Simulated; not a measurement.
# What BLYP and CCSD(T) cost for C3H9NO

C3H9NO (SMILES CC(O)CN) has 14 atoms, and is taken here as neutral and with spin multiplicity 1. A run at the CCSD(T)/def2-TZVPP level (281 basis functions) took 88 s, on 4 threads of an AMD EPYC 9R45 (Zen 5).

Neighbour distances include: C–O 1.41 Å, C–N 1.46 Å, C–C 1.51 to 1.52 Å, O–H 0.97 Å. Single points, computed with an electronic-structure code. Each run used 4 threads of an AMD EPYC 9R45 (Zen 5).

| Method | Basis | Energy (hartree) | Correlation energy (hartree) | HOMO–LUMO gap (eV) | Dipole (D) | Wall time | Notes |
| --- | --- | --- | --- | --- | --- | --- | --- |
| BLYP-D4 | def2-TZVPP (281 functions) | −249.72655 | – | 5.59 | – | 1.1 s |  |
| revPBE-D4 | def2-TZVPP (281 functions) | −249.76249 | – | 5.70 | – | 1.1 s |  |
| B97M-V | def2-TZVPP (281 functions) | −249.78163 | – | 6.41 | – | 3.7 s |  |
| r²SCAN-D4 | def2-TZVPP (281 functions) | −249.67108 | – | 6.80 | 2.95 | 2.1 s | also forces |
| HSE06-D4 | def2-TZVPP (281 functions) | −249.51616 | – | 7.31 | – | 1.6 s |  |
| PBE0-D4 | def2-TZVPP (281 functions) | −249.53059 | – | 8.08 | – | 1.4 s |  |
| r²SCAN0-D4 | def2-TZVPP (281 functions) | −249.64446 | – | 8.83 | – | 2.0 s |  |
| PBE-QIDH | def2-TZVPP (281 functions) | −249.49153 | – | – | – | 2.8 s | 5 frozen orbitals |
| MP2 | def2-QZVPP (555 functions) | −249.31836 | −1.05409 | – | – | 14 s | 5 frozen orbitals |
| RPA@PBE | def2-TZVPP (281 functions) | −249.79866 | −1.59690 | – | – | 2.7 s | 5 frozen orbitals |
| CCSD(T) | def2-TZVPP (281 functions) | −249.31877 | −1.06647 | – | – | 88 s | 5 frozen orbitals |

At the same numerical settings on the same kind of machine, PBE-QIDH/def2-TZVPP took about 2.6 times as long as BLYP-D4/def2-TZVPP, RPA@PBE/def2-TZVPP about 2.6 times and CCSD(T)/def2-TZVPP about 83 times. No ratio to BLYP-D4/def2-TZVPP is drawn for r²SCAN-D4/def2-TZVPP or MP2/def2-QZVPP, since the runs differ in settings.

The CCSD(T)/def2-TZVPP run was launched with `dft run in.yaml --threads 4 --pin off --events-out ev --progress --plain --max-ram 10444MiB`.

Each time is the wall time of a single run on a host shared with other jobs, which makes it rough. The program was a development build of December 2026, and later builds may differ in speed. Unless noted, its times include a search for a lower state from other starts. The results hold for the settings shown, and need not be converged.
